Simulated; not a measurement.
# The cost of calculations on Si2NH4ClF2

Si2NH4ClF2 (SMILES Cl.F[SiH]=N[SiH2]F) has 10 atoms, and is taken here as neutral and with spin multiplicity 1. A run at the r²SCAN-D4/def2-SVP level (116 basis functions) took 2.8 s, on 2 threads of an Arm Neoverse V2. Every run below took under ten seconds.

Neighbour distances: Si–F 1.60 to 1.64 Å, Si–N 1.61 to 1.71 Å, Cl–H 1.27 Å, Si–H 1.44 to 1.46 Å. No bond of normal length joins HCl and Si2NH3F2, which come within 1.96 Å. Single points, run with an electronic-structure code. Hardware for each run: 2 threads of an Arm Neoverse V2.
- r²SCAN-D4 (def2-SVP, 116 functions; no search from other starts): 2.8 s; energy −1295.42757 hartree, HOMO–LUMO gap 4.62 eV
- HF (STO-3G, 46 functions): 0.24 s; energy −1277.88241 hartree

No ratio is drawn from the two times, since the runs differ in settings.

The r²SCAN-D4/def2-SVP run was launched with `dft run input.yaml --threads 2 --pin off --max-ram 4350MiB --events-out events.jsonl --progress --plain --runs-dir runs`.

Times are wall-clock times, each measured once on a host shared with other jobs, which makes it rough. The program was a development build of December 2026, and later builds may differ in speed. Unless noted, its times include a search for a lower state from other starts. The results hold for the settings shown, and need not be converged.
